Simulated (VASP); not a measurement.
# CsLi26H27 at 2 levels of theory: results, times and hardware

The system is a supercell of composition CsLi26H27. A run at the r²SCAN level (54 atoms, 3×3×3 k mesh) finished in 55 min in VASP, with 1 MPI rank on an Intel Xeon (Emerald Rapids).

Cell: 54 atoms, edges of 8.522 Å, angles of 60°, 8.10 Å³ per atom. Single points with forces and stress, computed with VASP 6.6.1. Settings: a 3×3×3 k mesh; no spin polarisation.

| Method | Basis | Gap (eV) | Pressure (GPa) | Largest force (eV/Å) | Wall time | Hardware | Notes |
| --- | --- | --- | --- | --- | --- | --- | --- |
| PBE | PAW (Cs_sv, H, Li_sv), 520 eV | 2.97 | – | 0.035 | 12 min | 1 MPI rank, Intel Xeon Platinum 8259CL (Cascade Lake) |  |
| r²SCAN | PAW (Cs_sv, H, Li_sv), 720 eV | 3.51 | 4.3 | 0.033 | 55 min | 1 MPI rank, Intel Xeon (Emerald Rapids) | also field gradients |

No ratio is drawn from the two times, since the runs differ in hardware and settings. The time of r²SCAN includes a first step with PBE, which took 9.6 min.

Each step of the r²SCAN run was launched with `mpirun -np 1 vasp_std > vasp.out`.

Each time is the wall time of a single run on a shared host, where other jobs can slow it. Gaps lie between the cell's highest filled and lowest empty level on the k mesh. The results hold for the settings shown, and need not be converged.
